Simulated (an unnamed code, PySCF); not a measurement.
# C2F: results and run times by method

C2F (SMILES [C-]#CF) has 3 atoms, and is taken here with a charge of −1 and with spin multiplicity 1. A run at the CCSD(T)/ma-def2-TZVP level (105 basis functions) finished in 29 s in PySCF, on 1 thread of an Arm Neoverse V2.

Neighbour distances: C–F 1.33 Å, C–C 1.25 Å. Single points, computed with PySCF 2.14.0 (with in-house routines). Settings: ma-def2-TZVP (105 functions). Each one ran with 1 thread of an Arm Neoverse V2.
- HF (density fitting): 0.26 s; energy −175.10846 hartree, HOMO–LUMO gap 8.46 eV
- B3LYP-D3(BJ) (density fitting): 0.89 s; energy −176.01919 hartree, HOMO–LUMO gap 4.33 eV
- MP2 (3 frozen orbitals): 1.4 s; energy −175.66467 hartree, correlation energy −0.55612 hartree
- CCSD(T) (3 frozen orbitals): 29 s; energy −175.69501 hartree, correlation energy −0.58646 hartree

No ratio to HF is drawn for B3LYP-D3(BJ), MP2 or CCSD(T), because of different settings or a very short run. MP2 gives 95 % of the correlation energy of CCSD(T).

Neighbour distances at the start: C–F 1.35 Å, C–C 1.26 Å. Geometry optimisations, run with the unnamed code. Settings: def2-TZVPD (114 functions).
- PBE0-D4: energy −175.81966 hartree
- MP2: energy −175.66660 hartree, correlation energy −0.56047 hartree

The MP2/def2-TZVPD run was launched with `dft run input.yaml --threads 1 --pin off --max-ram 2560MiB --backend cpu --events-out ev --progress --plain --runs-dir out`.

Each time is the wall time of a single run on a host shared with other jobs, which makes it rough. The unnamed code was a development build of December 2026. The results hold for the settings shown, and need not be converged.
